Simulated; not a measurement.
# The cost of calculations on C5H3BrO2S

C5H3BrO2S (SMILES Oc1cocc(Br)c1=S) has 12 atoms, and is taken here as neutral and with spin multiplicity 1. A run at the r²SCAN-D4/def2-SVP level (163 basis functions) took 3.3 s, on 4 threads of an Arm Neoverse V1. Every run below took under ten seconds.

Neighbour distances include: C–Br 1.89 Å, C–S 1.64 Å, C–O 1.34 to 1.35 Å, C–C 1.35 to 1.45 Å. Single points, run with an electronic-structure code. Each run used 4 threads of an Arm Neoverse V1.
- r²SCAN-D4 (def2-SVP, 163 functions; no search from other starts): 3.3 s; energy −3314.18451 hartree
- HF (STO-3G, 65 functions): 0.58 s; energy −3274.20960 hartree

No cost ratio is given, since the runs differ in settings.

The r²SCAN-D4/def2-SVP run was launched with `dft run input.yaml --threads 4 --pin off --max-ram 7830MiB --events-out events.jsonl --progress --plain --runs-dir runs`.

Each time is the wall time of a single run on a shared host, where other jobs can slow it. The times of the program are those of a development build of December 2026. Unless noted, its times include a search for a lower state from other starts. The results hold for the settings shown, and need not be converged.
